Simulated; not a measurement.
# What PBE and CCSD(T) cost for C3H6ClF

C3H6ClF (SMILES FCCCCl) has 11 atoms, and is taken here as neutral and with spin multiplicity 1. A run at the CCSD(T)/def2-TZVPP level (250 basis functions) took 2.4 min, on 4 threads of an Arm Neoverse V2.

Neighbour distances: C–Cl 1.79 Å, C–F 1.39 Å, C–C 1.51 Å, C–H 1.09 to 1.10 Å. Single points, run with an electronic-structure code. Each run used 4 threads of an Arm Neoverse V2.

| Method | Basis | Energy (hartree) | Correlation energy (hartree) | HOMO–LUMO gap (eV) | Dipole (D) | Wall time | Notes |
| --- | --- | --- | --- | --- | --- | --- | --- |
| PBE-D4 | def2-TZVPP (250 functions) | −677.63611 | – | 6.77 | 2.03 | 2.1 s | also forces |
| r²SCAN-D4 | def2-TZVPP (250 functions) | −677.93237 | – | 7.43 | 2.14 | 4.0 s | also forces |
| B3LYP-D4 | def2-TZVPP (250 functions) | −678.10998 | – | 8.76 | 2.12 | 4.9 s | also forces |
| PBE0-D4 | def2-TZVPP (250 functions) | −677.69221 | – | 9.32 | – | 2.4 s |  |
| ωB97X-V | def2-TZVPP (250 functions) | −677.94433 | – | 13.94 | – | 6.5 s |  |
| B2PLYP | def2-TZVPP (250 functions) | −677.78075 | – | – | – | 4.3 s | 9 frozen orbitals |
| MP2 | def2-QZVPP (478 functions) | −677.19398 | −1.03438 | – | – | 26 s | 9 frozen orbitals |
| CCSD(T) | def2-TZVPP (250 functions) | −677.17897 | −1.04195 | – | – | 2.4 min | 9 frozen orbitals |

With matching settings and hardware, r²SCAN-D4/def2-TZVPP took about 1.9 times as long as PBE-D4/def2-TZVPP, and B3LYP-D4/def2-TZVPP about 2.4 times. No ratio to PBE-D4/def2-TZVPP is drawn for the other higher levels, since the runs differ in settings.

The CCSD(T)/def2-TZVPP run was launched with `dft run in.yaml --threads 4 --pin off --events-out ev --progress --plain --max-ram 10444MiB`.

Each time is the wall time of a single run on a host shared with other jobs, which makes it rough. The times of the program are those of a development build of December 2026. Unless noted, its times include a search for a lower state from other starts. The results hold for the settings shown, and need not be converged.
